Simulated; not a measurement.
# The cost of calculations on C128P

The system is a supercell of composition C128P. A run at the HSE06 level (129 atoms, 1×1×1 shifted k mesh) finished in 54 s, on one NVIDIA H100 GPU and 4 threads of an AMD EPYC 7R13 (Zen 3), building on an earlier run. Every run below took under a minute.

Cell: 129 atoms, edges of 10.102 Å, angles of 60°, 5.65 Å³ per atom. Single points with forces, computed with an electronic-structure code. Settings: spin-polarised; total moment held. Each run used one NVIDIA H100 GPU and 4 threads of an AMD EPYC 7R13 (Zen 3).
- PBE (plane waves to 420 eV with PAW (an earlier set); 2×2×2 shifted mesh; started from an earlier run; also populations, field gradients and analysis of states): 23 s; gap 0.20 eV, largest force 0.183 eV/Å, net moment 1.00 μB
- r²SCAN (plane waves to 500 eV with PAW (an earlier set); 2×2×2 shifted mesh): 13 s; gap 0.73 eV, largest force 1.009 eV/Å, net moment 1.00 μB
- HSE06 (plane waves to 420 eV with PAW (an earlier set); 1×1×1 shifted mesh; started from an earlier run; also populations, field gradients and analysis of states): 54 s; largest force 0.783 eV/Å

No ratio to PBE is drawn for r²SCAN or HSE06, since the runs differ in settings. At one k point in this cell, the results of HSE06 may be off.

Each time is the wall time of a single run on a host shared with other jobs, which makes it rough. Other jobs may have used the GPU too. The program was a development build of December 2026, and later builds may differ in speed. With spin, its times can include a search for a lower state. Gaps lie between the cell's highest filled and lowest empty level on the k mesh. The 1×1×1 mesh is coarse, and a denser one would cost more. Results belong to these settings; their convergence is not shown here.
